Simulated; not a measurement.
C2H5AlSi at 2 levels of theory: results, times and hardware

C2H5AlSi has 9 atoms, and is taken here as neutral and with spin multiplicity 1. A geometry optimisation at the PBE0-D4/def2-TZVP level (166 basis functions) finished in 2.3 min, on 2 threads of an Arm Neoverse V2.

Neighbour distances at the start include: Al–Si 2.44 Å, Si–C 1.88 Å, Al–C 1.83 to 2.07 Å, Si–H 1.54 Å. Geometry optimisation, run with an electronic-structure code. Settings: def2-TZVP (166 functions). PBE0-D4 took 2.3 min on 2 threads of an Arm Neoverse V2. Result: energy −610.80177 hartree, dipole 0.50 D.

Neighbour distances at the start include: Al–Si 2.30 Å, Si–C 1.97 Å, Al–C 1.71 to 1.91 Å, Si–H 1.42 Å. Geometry optimisation, run with an electronic-structure code. Settings: def2-SVP (89 functions). PBE-D4 took 33 s on 2 threads of an Arm Neoverse V2. Result: energy −610.39979 hartree, dipole 1.19 D.

The PBE0-D4/def2-TZVP run was launched with:
    dft run in.yaml --threads 2 --pin off --events-out ev --progress --plain --max-ram 4352MiB

Times are wall-clock times, each measured once on a host shared with other jobs, which makes it rough. The times of the program are those of a development build of December 2026. Unless noted, its times include a search for a lower state from other starts. Results belong to these settings; their convergence is not shown here.
